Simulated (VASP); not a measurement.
# What LDA and r²SCAN cost for CsBi2

The system is a crystal of composition CsBi2. A run at the r²SCAN level (6 atoms, 8×8×8 k mesh) finished in 19 min in VASP, with 1 MPI rank on an Intel Xeon.

Cell: 6 atoms, space group Fd-3m, edges of 6.901 Å, angles of 60°, 38.73 Å³ per atom. Single points with fields on a grid, run with VASP 6.6.1. Settings: no spin polarisation. Each run used 1 MPI rank on an Intel Xeon.
- LDA (plane waves to 500 eV with PAW (Bi_d, Cs_sv); 6×6×6 mesh): 2.2 min; no gap, pressure −2.4 GPa
- PBEsol (plane waves to 500 eV with PAW (Bi_d, Cs_sv); 6×6×6 mesh): 2.4 min; no gap, pressure −1.4 GPa
- r²SCAN (plane waves to 550 eV with PAW (Bi_d, Cs_sv); 8×8×8 mesh): 19 min; no gap, pressure 0.1 GPa

No ratio to LDA is drawn for r²SCAN, since the runs differ in settings. The time of r²SCAN includes a first step with PBE, which took 4.7 min.

Each step of the r²SCAN run was launched with `mpirun -np 1 vasp_std > vasp.out`.

Times are wall-clock times, each measured once on a host shared with other jobs, which makes it rough. Results belong to these settings; their convergence is not shown here.
